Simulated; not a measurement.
What r²SCAN and PBE0 cost for CH4GaO

CH4GaO (SMILES [H][O+]=[Ga-2][CH3]) has 7 atoms, and is taken here with a charge of −1 and with spin multiplicity 3, which need not be its ground state. A run at the PBE0/def2-TZVPD level (167 basis functions) took 6.9 s, on 2 threads of an Intel Xeon at 2.7 GHz.

Neighbour distances: Ga–O 1.92 Å, Ga–C 2.11 Å, O–H 0.96 Å, C–H 1.10 to 1.11 Å. Single point, run with an electronic-structure code. Settings: def2-TZVPD (167 functions); unrestricted. PBE0 took 6.9 s on 2 threads of an Intel Xeon at 2.7 GHz. Result: energy −2040.22883 hartree.

Another geometry was used too. Neighbour distances: Ga–O 1.84 Å, Ga–C 2.31 Å, O–H 0.96 Å, C–H 1.11 Å. Single point, computed with an electronic-structure code. Settings: def2-SVPD (113 functions); unrestricted; no search from other starts. r²SCAN-D4 took 3.3 s on 2 threads of an Intel Xeon at 2.7 GHz. Result: energy −2040.15023 hartree.

The PBE0/def2-TZVPD run was launched with:
    dft run input.yaml --threads 2 --pin off --max-ram 4350MiB --events-out events.jsonl --progress --plain --runs-dir runs

Times are wall-clock times, each measured once on a host shared with other jobs, which makes it rough. The times of the program are those of a development build of December 2026. Unless noted, its times include a search for a lower state from other starts. Results belong to these settings; their convergence is not shown here.
